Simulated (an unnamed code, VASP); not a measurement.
# Sr3SbN at 2 levels of theory: results, times and hardware

The system is a periodic cell of composition Sr3SbN. A relaxation of cell and atoms at the r²SCAN+rVV10 level (10 atoms, 4×4×4 k mesh) finished in 72 s in the unnamed code, on 4 threads of an Arm Neoverse V1.

Starting cell: 10 atoms, edges of 7.258 Å, angles of 120°, 90° and 120°, 27.04 Å³ per atom. Relaxation of cell and atoms, run with the unnamed code. Settings: plane waves to 500 eV with PAW; a 4×4×4 k mesh; no spin polarisation. r²SCAN+rVV10 took 72 s on 4 threads of an Arm Neoverse V1. Result: relaxed volume 27.53 Å³/atom, gap 0.51 eV.

The cell is the same as at the start above. Single point with forces, stress and fields on a grid, run with VASP 6.6.1. Settings: plane waves to 600 eV with PAW (N, Sb, Sr_sv); a 4×4×4 k mesh; no spin polarisation; PBEsol with 1 MPI rank on an AMD EPYC (Zen 5). Result: gap 0.14 eV, pressure 0.3 GPa.

The r²SCAN+rVV10 run was launched with `dft run input.yaml --threads 4 --pin off --max-ram 4608MiB --backend cpu --events-out ev --progress --plain --runs-dir out`.

Each time is the wall time of a single run on a shared host, where other jobs can slow it. The times of the unnamed code are those of a development build of December 2026. Gaps are read on the k mesh, which can miss the band edges. Results belong to these settings; their convergence is not shown here.
